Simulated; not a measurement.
WHCl4F at 3 levels of theory: results, times and hardware

WHCl4F has 7 atoms, and is taken here as neutral and with spin multiplicity 1. A geometry optimisation at the B3LYP-D4/def2-SVP level (123 basis functions) needed 78 s, on 2 threads of an Arm Neoverse V2.

Neighbour distances at the start: W–Cl 2.39 Å, W–F 1.85 Å, W–H 1.72 Å. Geometry optimisations, computed with an electronic-structure code. Settings: def2-SVP (123 functions); core potential.

Method    Energy (hartree)  Dipole (D)  Wall time  Hardware
HF        −2003.83670       1.78        15 s       4 threads, Arm Neoverse V2
B3LYP-D4  −2007.94711       1.38        78 s       2 threads, Arm Neoverse V2
PBE0      −2007.13643       1.37        76 s       2 threads, Arm Neoverse V2

No ratio to HF is drawn for B3LYP-D4 or PBE0, since the runs differ in hardware.

The B3LYP-D4 run was launched with:
    dft run input.yaml --threads 2 --pin off --max-ram 3072MiB --backend cpu --events-out ev --progress --plain --runs-dir out

Times are wall-clock times, each measured once on a shared host, where other jobs can slow it. The program was a development build of December 2026, and later builds may differ in speed. Unless noted, its times include a search for a lower state from other starts. Results belong to these settings; their convergence is not shown here.
